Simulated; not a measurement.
How long does CCSD(T) take for SiH4S?

SiH4S has 6 atoms, and is taken here as neutral and with spin multiplicity 1. A run at the CCSD(T)/def2-TZVPP level (140 basis functions) finished in 6.5 s, on 2 threads of an Arm Neoverse V2. Every run below took under ten seconds.

Neighbour distances: Si–S 2.41 Å, S–H 1.35 Å, Si–H 1.53 Å. Single points, run with an electronic-structure code. Each run used 2 threads of an Arm Neoverse V2.

Method     Basis                       Energy (hartree)  Correlation energy (hartree)  HOMO–LUMO gap (eV)  Wall time  Notes
BLYP-D4    def2-TZVPP (140 functions)  −690.04634        –                             –                   0.95 s
PBE-D4     def2-TZVPP (140 functions)  −689.72426        –                             –                   0.95 s
B97M-V     def2-TZVPP (140 functions)  −689.87233        –                             –                   4.7 s
r²SCAN-D4  def2-TZVPP (140 functions)  −689.98838        –                             –                   2.1 s
HF         STO-3G (22 functions)       −680.99875        –                             –                   0.10 s
B3LYP-D4   def2-TZVPP (140 functions)  −690.09865        –                             –                   1.2 s
PBE0-D4    def2-TZVPP (140 functions)  −689.78483        –                             5.19                1.2 s
ωB97M-V    def2-TZVPP (140 functions)  −689.99014        –                             –                   3.9 s
PBE-QIDH   def2-TZVPP (140 functions)  −689.60663        –                             –                   2.1 s      10 frozen orbitals
MP2        def2-QZVPP (260 functions)  −689.10791        −0.34229                      –                   5.5 s      10 frozen orbitals
RPA@PBE    def2-TZVPP (140 functions)  −689.31427        −0.60068                      –                   1.8 s      10 frozen orbitals
CCSD(T)    def2-TZVPP (140 functions)  −689.12220        −0.37688                      –                   6.5 s      10 frozen orbitals

At the same numerical settings on the same kind of machine, PBE-QIDH/def2-TZVPP took about 0.45 times as long as B97M-V/def2-TZVPP, RPA@PBE/def2-TZVPP about 0.38 times and CCSD(T)/def2-TZVPP about 1.4 times. A ratio under one can come from fewer iterations or a quieter host. No ratio to B97M-V/def2-TZVPP is drawn for MP2/def2-QZVPP, since the runs differ in settings.

The CCSD(T)/def2-TZVPP run was launched with:
    dft run in.yaml --threads 2 --pin off --events-out ev --progress --plain --max-ram 4352MiB

Each time is the wall time of a single run on a shared host, where other jobs can slow it. The program was a development build of December 2026, and later builds may differ in speed. Unless noted, its times include a search for a lower state from other starts. The results hold for the settings shown, and need not be converged.
